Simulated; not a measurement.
Timings for CH3ClMoOS: MP2 and CCSD(T)

CH3ClMoOS has 8 atoms, and is taken here as neutral and with spin multiplicity 1. A run at the CCSD(T)/def2-SVP level (110 basis functions) finished in 24 s, on 2 threads of an Arm Neoverse V2. Every run below took under a minute.

Neighbour distances include: Mo–Cl 2.29 Å, Mo–S 2.28 Å, Mo–C 1.73 Å, C–O 1.29 Å. Single points, run with an electronic-structure code. Settings: core potential. Each one ran with 2 threads of an Arm Neoverse V2.

Method   Basis                       Energy (hartree)  Correlation energy (hartree)  Wall time  Notes
MP2      def2-TZVPP (244 functions)  −1040.46433       −1.35836                      11 s       12 frozen orbitals
CCSD(T)  def2-SVP (110 functions)    −1039.68138       −1.03986                      24 s       12 frozen orbitals

No ratio is drawn from the two times, since the runs differ in settings.

The CCSD(T)/def2-SVP run was launched with:
    dft run input.yaml --threads 2 --pin off --max-ram 5220MiB --events-out events.jsonl --progress --plain --runs-dir runs

Times are wall-clock times, each measured once on a shared host, where other jobs can slow it. The program was a development build of December 2026, and later builds may differ in speed. Unless noted, its times include a search for a lower state from other starts. Results belong to these settings; their convergence is not shown here.
